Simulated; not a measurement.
# The cost of calculations on Si2H5O2F

Si2H5O2F (SMILES O[SiH2]O[SiH2]F) has 10 atoms, and is taken here as neutral and with spin multiplicity 3, which need not be its ground state. A run at the B2PLYP/cc-pVDZ level (103 basis functions) finished in 14 s, on 4 threads of an Arm Neoverse V1. Every run below took under a minute.

Neighbour distances: Si–F 1.59 Å, Si–O 1.62 to 1.64 Å, Si–H 1.48 Å, O–H 0.96 Å. Single points, run with an electronic-structure code. Settings: unrestricted. Hardware for each run: 4 threads of an Arm Neoverse V1.

| Method | Basis | Energy (hartree) | Correlation energy (hartree) | Dipole (D) | Wall time | Notes |
| --- | --- | --- | --- | --- | --- | --- |
| PBE | 6-31G* (88 functions) | −831.57965 | – | 1.46 | 26 s | also forces |
| RPBE-D3(BJ)-ATM | aug-cc-pVDZ (168 functions) | −833.45015 | – | – | 21 s | scalar-relativistic |
| B2PLYP | cc-pVDZ (103 functions) | −831.68925 | – | – | 14 s | 13 frozen orbitals; density fitting |
| CCSDT | STO-3G (38 functions) | −819.78283 | −0.18991 | – | 16 s | 13 frozen orbitals |

No ratio to PBE/6-31G* is drawn for B2PLYP/cc-pVDZ or CCSDT/STO-3G, since the runs differ in settings.

The B2PLYP/cc-pVDZ run was launched with `dft run in.yaml --threads 4 --pin off --events-out ev --progress --plain --max-ram 10444MiB`.

Times are wall-clock times, each measured once on a shared host, where other jobs can slow it. The program was a development build of December 2026, and later builds may differ in speed. Unless noted, its times include a search for a lower state from other starts. Results belong to these settings; their convergence is not shown here.
